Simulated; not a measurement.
# What PBE and HSE06 cost for KAgO2

The system is a crystal of composition KAgO2. A run at the HSE06 level (4 atoms, 6×6×4 k mesh) took 1.8 min, on 2 threads of an Arm Neoverse V2. Every run below took under five minutes.

Cell: 4 atoms, space group Pmmm, edges of 2.984, 3.579 and 5.866 Å, angles of 90°, 15.66 Å³ per atom. Single points with forces, stress and bands on a path, computed with an electronic-structure code. Settings: no spin polarisation. Hardware for each run: 2 threads of an Arm Neoverse V2.

| Method | Basis | k mesh | Gap (eV) | Pressure (GPa) | Largest force (eV/Å) | Wall time | Notes |
| --- | --- | --- | --- | --- | --- | --- | --- |
| PBE | PAW, 420 eV | 8×8×4 | 0.71 | 3.6 | 0.225 | 4.7 s | also fields on a grid |
| r²SCAN | PAW, 500 eV | 8×8×4 | 1.00 | 0.0 | 0.003 | 8.8 s |  |
| HSE06 | PAW, 420 eV | 6×6×4 | 2.38 | −0.7 | 0.433 | 1.8 min | also fields on a grid |
| PBE0 | PAW, 420 eV | 6×6×4 | 3.13 | −0.9 | 0.442 | 1.8 min | also fields on a grid |

No ratio to PBE is drawn for r²SCAN, HSE06 or PBE0, since the runs differ in settings.

The starting cell is the same as above. Relaxation of cell and atoms, run with an electronic-structure code. Settings: plane waves to 420 eV with PAW; a 6×4×4 k mesh; no spin polarisation. HSE06 took 3.3 min on 2 threads of an Arm Neoverse V2. Result: relaxed volume 16.03 Å³/atom, gap 2.48 eV.

Starting cell: 4 atoms, space group Pmmm, edges of 3.026, 3.736 and 5.912 Å, angles of 90°, 16.71 Å³ per atom. Relaxations of cell and atoms, computed with an electronic-structure code. Settings: an 8×6×4 k mesh; no spin polarisation. Each one ran with 2 threads of an Arm Neoverse V2.

| Method | Basis | Relaxed volume (Å³/atom) | Gap (eV) | Wall time | Notes |
| --- | --- | --- | --- | --- | --- |
| LDA | PAW, 420 eV | 14.52 | 0.67 | 18 s |  |
| r²SCAN | PAW, 500 eV | 15.66 | 1.00 | 28 s | also fields on a grid |

No ratio is drawn from the two times, since the runs differ in settings.

The HSE06 (single point) run was launched with `dft run input.yaml --threads 2 --pin off --max-ram 2211MiB --backend cpu --events-out ev --progress --plain --runs-dir out`.

Times are wall-clock times, each measured once on a host shared with other jobs, which makes it rough. The program was a development build of December 2026, and later builds may differ in speed. Gaps are read on the k mesh, which can miss the band edges. The results hold for the settings shown, and need not be converged.
